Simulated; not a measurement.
# Timings for C2H3OS: PBE, CCSD(T) and more

C2H3OS has 7 atoms, and is taken here with a charge of +1 and with spin multiplicity 1. A run at the CCSD(T)/def2-TZVPP level (177 basis functions) took 28 s, on 2 threads of an Arm Neoverse V2.

Neighbour distances include: C–S 1.80 to 1.84 Å, C–O 1.28 Å, C–C 1.28 Å, S–H 1.36 Å. Single points, computed with an electronic-structure code. Settings: def2-TZVPP (177 functions). Each one ran with 2 threads of an Arm Neoverse V2.
- PBE-D4: 1.4 s; energy −550.79808 hartree
- r²SCAN-D4: 2.8 s; energy −551.02635 hartree
- B3LYP-D4: 2.0 s; energy −551.15583 hartree
- PBE0-D4: 1.9 s; energy −550.82690 hartree, HOMO–LUMO gap 7.08 eV
- ωB97M-V: 6.0 s; energy −551.05744 hartree
- CCSD(T) (8 frozen orbitals): 28 s; energy −550.35697 hartree, correlation energy −0.76921 hartree

On like hardware and at like settings, r²SCAN-D4 took about 2.0 times as long as PBE-D4, ωB97M-V about 4.3 times and CCSD(T) about 20 times.

The CCSD(T) run was launched with `dft run in.yaml --threads 2 --pin off --events-out ev --progress --plain --max-ram 4352MiB`.

Times are wall-clock times, each measured once on a host shared with other jobs, which makes it rough. The program was a development build of December 2026, and later builds may differ in speed. Unless noted, its times include a search for a lower state from other starts. Results belong to these settings; their convergence is not shown here.
